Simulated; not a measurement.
# MgGeNH2Br at 3 levels of theory: results, times and hardware

MgGeNH2Br has 6 atoms, and is taken here as neutral and with spin multiplicity 1. A run at the CCSD(T)/def2-SVP level (106 basis functions) needed 12 s, on 2 threads of an Arm Neoverse V2. Every run below took under a minute.

Neighbour distances include: Mg–Br 2.36 Å, Mg–Ge 2.84 Å, Ge–N 1.80 Å, Mg–N 1.94 Å. Single points, computed with an electronic-structure code. Hardware for each run: 2 threads of an Arm Neoverse V2.

| Method | Basis | Energy (hartree) | Correlation energy (hartree) | HOMO–LUMO gap (eV) | Dipole (D) | Wall time | Notes |
| --- | --- | --- | --- | --- | --- | --- | --- |
| PBE0 | def2-TZVPD (201 functions) | −4906.59474 | – | 4.98 | 3.66 | 8.7 s | also forces |
| MP2 | def2-TZVPP (187 functions) | −4904.06227 | −0.91991 | – | – | 4.2 s | 20 frozen orbitals |
| CCSD(T) | def2-SVP (106 functions) | −4903.10882 | −0.68676 | – | – | 12 s | 20 frozen orbitals |

No ratio to PBE0/def2-TZVPD is drawn for MP2/def2-TZVPP or CCSD(T)/def2-SVP, since the runs differ in settings.

The CCSD(T)/def2-SVP run was launched with `dft run input.yaml --threads 2 --pin off --max-ram 4350MiB --events-out events.jsonl --progress --plain --runs-dir runs`.

Each time is the wall time of a single run on a shared host, where other jobs can slow it. The program was a development build of December 2026, and later builds may differ in speed. Unless noted, its times include a search for a lower state from other starts. Results belong to these settings; their convergence is not shown here.
